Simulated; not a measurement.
C6H5FOS: results and run times by method

C6H5FOS (SMILES Cc1cc(F)coc1=S) has 14 atoms, and is taken here as neutral and with spin multiplicity 1. A run at the r²SCAN-D4/def2-SVP level (155 basis functions) finished in 2.8 s, on 4 threads of an Arm Neoverse V1.

Neighbour distances include: C–S 1.64 Å, C–F 1.34 Å, C–O 1.33 to 1.36 Å, C–C 1.35 to 1.49 Å. Single points, run with an electronic-structure code. Each run used 4 threads of an Arm Neoverse V1.

Method     Basis                     Energy (hartree)  Wall time  Notes
r²SCAN-D4  def2-SVP (155 functions)  −804.20714        2.8 s      no search from other starts
HF         STO-3G (54 functions)     −792.32911        0.34 s

No ratio is drawn from the two times, since the runs differ in settings.

The r²SCAN-D4/def2-SVP run was launched with:
    dft run input.yaml --threads 4 --pin off --max-ram 7830MiB --events-out events.jsonl --progress --plain --runs-dir runs

Times are wall-clock times, each measured once on a host shared with other jobs, which makes it rough. The times of the program are those of a development build of December 2026. Unless noted, its times include a search for a lower state from other starts. Results belong to these settings; their convergence is not shown here.
